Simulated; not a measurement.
# Timings for C2H6Cl2O2Si: BLYP, CCSD(T) and more

C2H6Cl2O2Si (SMILES CO[Si](Cl)(Cl)OC) has 13 atoms, and is taken here as neutral and with spin multiplicity 1. A run at the CCSD(T)/def2-SVP level (140 basis functions) finished in 17 s, on 4 threads of an Arm Neoverse V2.

Neighbour distances: Si–Cl 2.03 to 2.05 Å, Si–O 1.61 Å, C–O 1.41 to 1.42 Å, C–H 1.09 Å. Single points, computed with an electronic-structure code. Each run used 4 threads of an Arm Neoverse V2.

| Method | Basis | Energy (hartree) | Correlation energy (hartree) | HOMO–LUMO gap (eV) | Dipole (D) | Wall time | Notes |
| --- | --- | --- | --- | --- | --- | --- | --- |
| BLYP-D4 | def2-TZVPP (334 functions) | −1440.43797 | – | 6.95 | – | 3.1 s |  |
| revPBE-D4 | def2-TZVPP (334 functions) | −1440.21269 | – | 7.03 | – | 3.1 s |  |
| B97M-V | def2-TZVPP (334 functions) | −1440.13906 | – | 7.87 | – | 15 s |  |
| r²SCAN-D4 | def2-TZVPP (334 functions) | −1440.29030 | – | 7.79 | 2.02 | 7.5 s | also forces |
| BHLYP-D4 | def2-TZVPP (334 functions) | −1440.39096 | – | 11.99 | – | 6.0 s |  |
| HSE06-D4 | def2-TZVPP (334 functions) | −1439.78730 | – | 8.79 | – | 6.5 s |  |
| PBE0-D4 | def2-TZVPP (334 functions) | −1439.82127 | – | 9.58 | – | 6.0 s |  |
| B2PLYP | def2-TZVPP (334 functions) | −1439.94505 | – | – | – | 9.5 s | 19 frozen orbitals |
| MP2 | def2-TZVPP (334 functions) | −1438.53090 | −1.30546 | – | – | 6.5 s | 19 frozen orbitals |
| RPA@PBE | def2-TZVPP (334 functions) | −1439.24161 | −2.10112 | – | – | 9.5 s | 19 frozen orbitals |
| CCSD(T) | def2-SVP (140 functions) | −1437.60592 | −1.08847 | – | – | 17 s | 19 frozen orbitals |

At the same numerical settings on the same kind of machine, B2PLYP/def2-TZVPP took about 3.1 times as long as BLYP-D4/def2-TZVPP, MP2/def2-TZVPP about 2.1 times and RPA@PBE/def2-TZVPP about 3.1 times. No ratio to BLYP-D4/def2-TZVPP is drawn for r²SCAN-D4/def2-TZVPP or CCSD(T)/def2-SVP, since the runs differ in settings.

The CCSD(T)/def2-SVP run was launched with `dft run in.yaml --threads 4 --pin off --events-out ev --progress --plain --max-ram 11315MiB`.

Times are wall-clock times, each measured once on a shared host, where other jobs can slow it. The program was a development build of December 2026, and later builds may differ in speed. Unless noted, its times include a search for a lower state from other starts. The results hold for the settings shown, and need not be converged.
